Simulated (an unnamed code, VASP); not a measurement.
# What HSE06 cost for Ga6Al6P12

The system is an interface cell of composition Ga6Al6P12. A run at the HSE06 level (24 atoms, 6×4×1 k mesh) took 2.9 min in the unnamed code, on 8 threads of an Intel Xeon Platinum 8375C (Ice Lake).

Cell: 24 atoms, edges of 3.832, 6.323 and 20.009 Å, angles of 90°. Single point with fields on a grid, computed with the unnamed code. Settings: plane waves to 420 eV with PAW (an earlier set); a 6×4×1 k mesh; no spin polarisation. HSE06 took 2.9 min on 8 threads of an Intel Xeon Platinum 8375C (Ice Lake). Result: gap 2.33 eV.

Another structure of this composition: 24 atoms, edges of 3.842, 6.340 and 19.983 Å, angles of 90°. Single point with forces and stress, run with VASP 6.6.1. Settings: plane waves to 400 eV with PAW (Al, Ga_d, P); an 8×4×2 k mesh; no spin polarisation; PBEsol. Result: gap 1.50 eV, largest force 0.010 eV/Å.

The HSE06 run was launched with `dft run input.yaml --threads 8 --pin off --max-ram 22528MiB --backend cpu --events-out ev --progress --plain --runs-dir out`.

Times are wall-clock times, each measured once on a shared host, where other jobs can slow it. The times of the unnamed code are those of a development build of December 2026. Gaps lie between the cell's highest filled and lowest empty level on the k mesh. The results hold for the settings shown, and need not be converged.
